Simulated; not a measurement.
# Timings for AlBSiNH5: PBE, CCSD(T) and more

AlBSiNH5 (SMILES [SiH3][B]1[NH][AlH]1) has 9 atoms, and is taken here as neutral and with spin multiplicity 1. A run at the CCSD(T)/def2-TZVPP level (216 basis functions) needed 77 s, on 2 threads of an Arm Neoverse V1.

Neighbour distances include: Al–N 1.82 Å, B–Si 2.00 Å, Al–B 2.01 Å, B–N 1.40 Å. Single points, computed with an electronic-structure code. Settings: def2-TZVPP (216 functions). Each one ran with 2 threads of an Arm Neoverse V1.

| Method | Energy (hartree) | Correlation energy (hartree) | HOMO–LUMO gap (eV) | Wall time | Notes |
| --- | --- | --- | --- | --- | --- |
| PBE-D4 | −614.17203 | – | – | 3.1 s |  |
| r²SCAN-D4 | −614.46379 | – | – | 6.0 s |  |
| B3LYP-D4 | −614.62966 | – | – | 4.6 s |  |
| PBE0-D4 | −614.23109 | – | 4.87 | 4.5 s |  |
| ωB97M-V | −614.48594 | – | – | 14 s |  |
| CCSD(T) | −613.50191 | −0.57317 | – | 77 s | 12 frozen orbitals |

At the same numerical settings on the same kind of machine, r²SCAN-D4 took about 2.0 times as long as PBE-D4, ωB97M-V about 4.4 times and CCSD(T) about 25 times.

The CCSD(T) run was launched with `dft run in.yaml --threads 2 --pin off --events-out ev --progress --plain --max-ram 4352MiB`.

Times are wall-clock times, each measured once on a shared host, where other jobs can slow it. The program was a development build of December 2026, and later builds may differ in speed. Unless noted, its times include a search for a lower state from other starts. The results hold for the settings shown, and need not be converged.
